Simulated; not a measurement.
# The cost of calculations on Cd35S36

The system is a supercell of composition Cd35S36 with a charge of −2 per cell. A run at the HSE06 level (71 atoms, 1×1×1 shifted k mesh) needed 38 s, on one NVIDIA H100 GPU and 4 threads of an AMD EPYC 7R13 (Zen 3). Every run below took under a minute.

Cell: 71 atoms, edges of 12.492, 12.492 and 13.535 Å, angles of 90°, 90° and 120°, 25.76 Å³ per atom. Single points with forces, run with an electronic-structure code. Settings: a 1×1×1 shifted k mesh; no spin polarisation. Each run used one NVIDIA H100 GPU and 4 threads of an AMD EPYC 7R13 (Zen 3).

| Method | Basis | Gap (eV) | Largest force (eV/Å) | Wall time |
| --- | --- | --- | --- | --- |
| r²SCAN | PAW (an earlier set), 500 eV | 2.60 | 0.114 | 2.9 s |
| HSE06 | PAW (an earlier set), 420 eV | 3.22 | 0.191 | 38 s |

No ratio is drawn from the two times, since the runs differ in settings.

Times are wall-clock times, each measured once on a shared host, where other jobs can slow it. Other jobs may have used the GPU too. The times of the program are those of a development build of December 2026. Gaps lie between the cell's highest filled and lowest empty level on the k mesh. Results belong to these settings; their convergence is not shown here.
